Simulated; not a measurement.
# Timings for C6H15NbO3S: PBE, B3LYP and more

C6H15NbO3S has 26 atoms, and is taken here with a charge of +1 and with spin multiplicity 2. A run at the B3LYP-D4/def2-TZVP level (446 basis functions) needed 17 s, on one NVIDIA H100 GPU and 2 threads of an AMD EPYC 7R13 (Zen 3), building on an earlier run. Every run below took under a minute.

Neighbour distances include: Nb–S 2.19 Å, Nb–O 1.89 Å, C–O 1.42 Å, C–C 1.52 Å. Single points, run with an electronic-structure code. Settings: unrestricted. Each one ran with one NVIDIA H100 GPU and 2 threads of an AMD EPYC 7R13 (Zen 3).
- PBE-D4 (def2-TZVP, 446 functions; no search from other starts; density fitting; core potential; started from an earlier run): 8.5 s; energy −917.93344 hartree
- B3LYP-D4 (def2-TZVP, 446 functions; no search from other starts; density fitting; core potential; started from an earlier run): 17 s; energy −918.69302 hartree
- PBE0-D4 (def2-TZVP, 446 functions; no search from other starts; density fitting; core potential): 17 s; energy −917.93336 hartree
- PBE0-DH (STO-3G, 96 functions; 28 frozen orbitals; also forces): 15 s; energy −4567.99712 hartree

No ratio to PBE-D4/def2-TZVP is drawn for B3LYP-D4/def2-TZVP, PBE0-D4/def2-TZVP or PBE0-DH/STO-3G, because of different settings or a start from an earlier run.

The B3LYP-D4/def2-TZVP run was launched with `dft run in.yaml --threads 2 --pin off --events-out ev --progress --plain --max-ram 32768MiB --backend cuda --devices 0, --max-vram 18GiB`.

Times are wall-clock times, each measured once on a host shared with other jobs, which makes it rough. Other jobs may have used the GPU too. The program was a development build of December 2026, and later builds may differ in speed. Unless noted, its times include a search for a lower state from other starts. The results hold for the settings shown, and need not be converged.
